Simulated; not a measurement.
# CeO at 2 levels of theory: results, times and hardware

The system is a crystal of composition CeO. A run at the r²SCAN level (2 atoms, 7×7×6 k mesh) took 1.8 min, on 2 threads of an Arm Neoverse N1.

Cell: 2 atoms, space group P-6m2, edges of 3.209, 3.209 and 3.132 Å, angles of 90°, 90° and 120°, 13.97 Å³ per atom. Single points with forces and stress, computed with an electronic-structure code. Settings: spin-polarised.
- PBE (plane waves to 420 eV with PAW; 10×10×9 mesh): 22 s on 2 threads of an Intel Xeon at 2.7 GHz; no gap, pressure 23.1 GPa, net moment 0.04 μB
- r²SCAN (plane waves to 500 eV with PAW; 7×7×6 mesh; also populations and fields on a grid): 1.8 min on 2 threads of an Arm Neoverse N1; no gap, pressure 26.7 GPa, net moment 1.21 μB

No cost ratio is given, since the runs differ in hardware and settings.

The r²SCAN run was launched with `dft run input.yaml --threads 2 --pin off --max-ram 3072MiB --backend cpu --events-out ev --progress --plain --runs-dir out`.

Times are wall-clock times, each measured once on a shared host, where other jobs can slow it. The program was a development build of December 2026, and later builds may differ in speed. With spin, its times can include a search for a lower state. Some runs may not have reached the lowest state. The results hold for the settings shown, and need not be converged.
